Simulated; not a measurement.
# What PBE and PBE-QIDH cost for Ti4

Ti4 has 4 atoms, and is taken here as neutral and with spin multiplicity 3, which need not be its ground state. A run at the PBE-QIDH/def2-TZVP level (180 basis functions) needed 86 s, on 4 threads of an Intel Xeon 6975P-C (Granite Rapids), building on an earlier run.

Neighbour distances: Ti–Ti 2.38 to 2.53 Å. Single points, run with an electronic-structure code. Settings: def2-TZVP (180 functions); unrestricted; no search from other starts; started from an earlier run. Hardware for each run: 4 threads of an Intel Xeon 6975P-C (Granite Rapids).

| Method | Energy (hartree) | Wall time | Notes |
| --- | --- | --- | --- |
| PBE-D4 | −3396.79928 | 6.5 s |  |
| r²SCAN-D4 | −3397.49333 | 26 s |  |
| HSE06-D4 | −3396.73060 | 15 s |  |
| PBE0-D4 | −3396.76043 | 17 s |  |
| PBE-QIDH | −3396.14776 | 86 s | 20 frozen orbitals |

No ratio to PBE-D4 is drawn for the higher levels, because of a start from an earlier run. ⟨S²⟩ of the unrestricted determinant reaches 6.48, against 2.00 for a pure spin state.

The PBE-QIDH run was launched with `dft run in.yaml --threads 4 --pin off --events-out ev --progress --plain --max-ram 8704MiB`.

Times are wall-clock times, each measured once on a host shared with other jobs, which makes it rough. The program was a development build of December 2026, and later builds may differ in speed. Results belong to these settings; their convergence is not shown here.
